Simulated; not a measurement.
# Timings for Pd7Se4: PBE and r²SCAN

The system is a periodic cell of composition Pd7Se4. A relaxation of cell and atoms at the r²SCAN level (22 atoms, 6×4×6 k mesh) took 11 min, on 8 threads of an Arm Neoverse V2.

Starting cell: 22 atoms, space group P2_12_12, edges of 7.037, 10.366 and 5.309 Å, angles of 90°, 17.60 Å³ per atom. Relaxations of cell and atoms, computed with an electronic-structure code. Settings: a 6×4×6 k mesh; no spin polarisation.
- PBE (plane waves to 420 eV with PAW): 6.0 min on 8 threads of an Intel Xeon Platinum 8259CL (Cascade Lake); relaxed volume 17.89 Å³/atom, no gap
- r²SCAN (plane waves to 500 eV with PAW): 11 min on 8 threads of an Arm Neoverse V2; relaxed volume 17.56 Å³/atom, no gap

No ratio is drawn from the two times, since the runs differ in hardware and settings.

The r²SCAN run was launched with `dft run input.yaml --threads 8 --pin off --max-ram 20480MiB --backend cpu --events-out ev --progress --plain --runs-dir out`.

Each time is the wall time of a single run on a shared host, where other jobs can slow it. The times of the program are those of a development build of December 2026. Results belong to these settings; their convergence is not shown here.
